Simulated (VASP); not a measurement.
# What LDA and HSE06 cost for Si11C12

The system is a supercell of composition Si11C12. A run at the HSE06 level (23 atoms, 2×2×2 k mesh) took 11 min in VASP, with 4 MPI ranks on an Intel Xeon Platinum 8488C (Sapphire Rapids).

Cell: 23 atoms, edges of 9.245, 6.163 and 6.163 Å, angles of 60°, 10.80 Å³ per atom. Single points with forces, stress and populations, computed with VASP 6.6.1. Settings: plane waves to 450 eV with PAW (C, Si); spin-polarised; symmetry off. Hardware for each run: 4 MPI ranks on an Intel Xeon Platinum 8488C (Sapphire Rapids).
- LDA (2×3×3 mesh; total moment held): 3.4 min; largest force 0.154 eV/Å, net moment 2.00 μB
- PBEsol (2×3×3 mesh): 4.4 min; gap 0.06 eV, largest force 0.396 eV/Å, net moment 0.00 μB
- HSE06 (2×2×2 mesh; PRECFOCK = Fast; NKRED = 2; total moment held): 11 min; largest force 0.230 eV/Å, net moment 2.00 μB

No ratio to LDA is drawn for HSE06, since the runs differ in settings. The time of HSE06 includes a first step with PBE, which took 2.5 min.

Each step of the HSE06 run was launched with `mpirun -np 4 vasp_std > vasp.out`.

Each time is the wall time of a single run on a host shared with other jobs, which makes it rough. Gaps lie between the cell's highest filled and lowest empty level on the k mesh. Results belong to these settings; their convergence is not shown here.
